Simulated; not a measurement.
# Timings for C6H4O2S: r²SCAN, CCSD(T) and more

C6H4O2S (SMILES O=Cc1cccoc1=S) has 13 atoms, and is taken here as neutral and with spin multiplicity 1. A run at the CCSD(T)/def2-SVP level (150 basis functions) finished in 57 s, on 4 threads of an Arm Neoverse V1. Every run below took under a minute.

Neighbour distances: C–S 1.64 Å, C–O 1.21 to 1.40 Å, C–C 1.36 to 1.50 Å, C–H 1.09 to 1.11 Å. Single points, computed with an electronic-structure code. Each one ran with 4 threads of an Arm Neoverse V1.
- MP2 (def2-TZVPP, 346 functions; 13 frozen orbitals): 19 s; energy −778.45219 hartree, correlation energy −1.55251 hartree
- CCSD(T) (def2-SVP, 150 functions; 13 frozen orbitals): 57 s; energy −777.67631 hartree, correlation energy −1.34959 hartree

No ratio is drawn from the two times, since the runs differ in settings.

Another geometry was used too. Neighbour distances: C–S 1.63 Å, C–O 1.20 to 1.37 Å, C–C 1.35 to 1.48 Å, C–H 1.08 to 1.10 Å. Single point, run with an electronic-structure code. Settings: def2-SVP (150 functions); no search from other starts. r²SCAN-D4 took 2.5 s on 4 threads of an Arm Neoverse V1. Result: energy −779.00748 hartree.

The CCSD(T)/def2-SVP run was launched with `dft run input.yaml --threads 4 --pin off --max-ram 7830MiB --events-out events.jsonl --progress --plain --runs-dir runs`.

Times are wall-clock times, each measured once on a host shared with other jobs, which makes it rough. The program was a development build of December 2026, and later builds may differ in speed. Unless noted, its times include a search for a lower state from other starts. Results belong to these settings; their convergence is not shown here.
